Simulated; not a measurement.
# What PBE and HSE06 cost for NbSi10O24

The system is a supercell of composition NbSi10O24. A run at the HSE06 level (35 atoms, 1×1×1 shifted k mesh) finished in 1.7 min, on 8 threads of an Arm Neoverse V2, building on an earlier run. Every run below took under five minutes.

Cell: 35 atoms, edges of 7.454, 7.454 and 10.042 Å, angles of 70.3°, 70.3° and 71.4°, 13.75 Å³ per atom. Single points with forces, computed with an electronic-structure code. Settings: a 1×1×1 shifted k mesh; spin-polarised; total moment held. Hardware for each run: 8 threads of an Arm Neoverse V2.

| Method | Basis | Gap (eV) | Largest force (eV/Å) | Net moment (μB) | Wall time | Notes |
| --- | --- | --- | --- | --- | --- | --- |
| PBE | PAW (an earlier set), 550 eV | 0.67 | 0.026 | 1.00 | 11 s |  |
| r²SCAN | PAW (an earlier set), 500 eV | 0.89 | 0.704 | 1.00 | 17 s |  |
| HSE06 | PAW (an earlier set), 420 eV | 1.79 | 1.685 | 1.00 | 1.7 min | started from an earlier run; also populations, field gradients and analysis of states |

No ratio to PBE is drawn for r²SCAN or HSE06, since the runs differ in settings.

The HSE06 run was launched with `dft run input.yaml --threads 8 --pin off --max-ram 19783MiB --backend cpu --events-out ev --progress --plain --runs-dir out`.

Times are wall-clock times, each measured once on a shared host, where other jobs can slow it. The times of the program are those of a development build of December 2026. With spin, its times can include a search for a lower state. Gaps lie between the cell's highest filled and lowest empty level on the k mesh. The 1×1×1 mesh is coarse, and a denser one would cost more. Results belong to these settings; their convergence is not shown here.
